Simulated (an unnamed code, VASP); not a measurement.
SrSn2As2: results and run times by method

The system is a crystal of composition SrSn2As2. A relaxation of cell and atoms at the r²SCAN+rVV10 level (10 atoms, 4×4×4 k mesh) finished in 62 s in the unnamed code, on 4 threads of an Arm Neoverse V1.

Starting cell: 10 atoms, space group I4/mcm, edges of 7.321 Å, angles of 100.4°, 100.4° and 129.7°, 27.31 Å³ per atom. Relaxation of cell and atoms, run with the unnamed code. Settings: plane waves to 500 eV with PAW; a 4×4×4 k mesh; no spin polarisation. r²SCAN+rVV10 took 62 s on 4 threads of an Arm Neoverse V1. Result: relaxed volume 27.52 Å³/atom, no gap.

The cell is the same as at the start above. Single point with forces and stress, run with VASP 6.6.1. Settings: plane waves to 500 eV with PAW (As, Sn_d, Sr_sv); a 4×4×4 k mesh; no spin polarisation; PBEsol. Result: no gap, pressure 0.1 GPa.

The r²SCAN+rVV10 run was launched with:
    dft run input.yaml --threads 4 --pin off --max-ram 4608MiB --backend cpu --events-out ev --progress --plain --runs-dir out

Times are wall-clock times, each measured once on a host shared with other jobs, which makes it rough. The times of the unnamed code are those of a development build of December 2026. The results hold for the settings shown, and need not be converged.
